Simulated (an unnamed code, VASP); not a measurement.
# ZnSnP2 at 4 levels of theory: results, times and hardware

The system is a crystal of composition ZnSnP2. A run at the HSE06 level (8 atoms, 6×6×6 k mesh) needed 28 min in the unnamed code, on one NVIDIA GB300 GPU and 8 threads of an Arm Neoverse V2.

Cell: 8 atoms, space group I-42d, edges of 6.901 Å, angles of 131.9°, 131.9° and 70.4°, 22.28 Å³ per atom. Single points with forces, bands on a path and populations, run with the unnamed code. Settings: a 6×6×6 k mesh; no spin polarisation. Each one ran with one NVIDIA GB300 GPU and 8 threads of an Arm Neoverse V2.

| Method | Basis | Gap (eV) | Largest force (eV/Å) | Wall time | Notes |
| --- | --- | --- | --- | --- | --- |
| PBEsol | PAW, 420 eV | 0.80 | 0.001 | 8.3 s | also stress |
| r²SCAN | PAW, 500 eV | 1.29 | 0.131 | 11 s |  |
| HSE06 | PAW, 420 eV | 1.72 | 0.364 | 28 min |  |

No ratio to PBEsol is drawn for r²SCAN or HSE06, since the runs differ in settings. The gap is 0.92 eV wider with HSE06 than with PBEsol.

Starting cell: 8 atoms, space group I-42d, edges of 6.996 Å, angles of 131.9°, 131.9° and 70.4°, 23.24 Å³ per atom. Relaxations of cell and atoms, run with VASP 6.6.1. Settings: a 6×6×6 k mesh; no spin polarisation.

| Method | Basis | Relaxed volume (Å³/atom) | Gap (eV) | Hardware |
| --- | --- | --- | --- | --- |
| LDA | PAW (P, Sn_d, Zn), 500 eV | 21.73 | 0.84 | 1 MPI rank, Intel Xeon Platinum 8259CL (Cascade Lake) |
| r²SCAN | PAW (P, Sn_d, Zn), 550 eV | 22.57 | 1.26 | 4 MPI ranks, Intel Xeon 6975P-C (Granite Rapids) |

The HSE06 run was launched with `dft run in.yaml --threads 8 --pin off --max-ram 118750MiB --runs-dir r --events-out ev --progress --plain --backend cuda --devices 0,`.

Each time is the wall time of a single run on a host shared with other jobs, which makes it rough. Other jobs may have used the GPU too. The times of the unnamed code are those of a development build of December 2026. Gaps are read on the k mesh, which can miss the band edges. The results hold for the settings shown, and need not be converged.
